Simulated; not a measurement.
La15Al16O48 at 3 levels of theory: results, times and hardware

The system is a supercell of composition La15Al16O48 with a charge of −3 per cell. A run at the HSE06 level (79 atoms, 1×1×1 k mesh) took 24 s, on one NVIDIA H100 GPU and 4 threads of an AMD EPYC 7R13 (Zen 3), building on an earlier run. Every run below took under a minute.

Cell: 79 atoms, edges of 10.789 Å, angles of 60.2°, 11.30 Å³ per atom. Single points with forces, computed with an electronic-structure code. Settings: no spin polarisation. Each run used one NVIDIA H100 GPU and 4 threads of an AMD EPYC 7R13 (Zen 3).

Method  Basis                         k mesh         Gap (eV)  Largest force (eV/Å)  Wall time  Notes
PBE     PAW (an earlier set), 420 eV  2×2×2 shifted  4.34      0.150                 6.3 s      started from an earlier run; also populations and analysis of states
r²SCAN  PAW (an earlier set), 500 eV  2×2×2 shifted  4.89      0.242                 4.9 s
HSE06   PAW (an earlier set), 420 eV  1×1×1          5.83      0.120                 24 s       started from an earlier run; also populations and analysis of states

No ratio to PBE is drawn for r²SCAN or HSE06, since the runs differ in settings.

Times are wall-clock times, each measured once on a shared host, where other jobs can slow it. Other jobs may have used the GPU too. The times of the program are those of a development build of December 2026. Gaps lie between the cell's highest filled and lowest empty level on the k mesh. The 1×1×1 mesh is coarse, and a denser one would cost more. The results hold for the settings shown, and need not be converged.
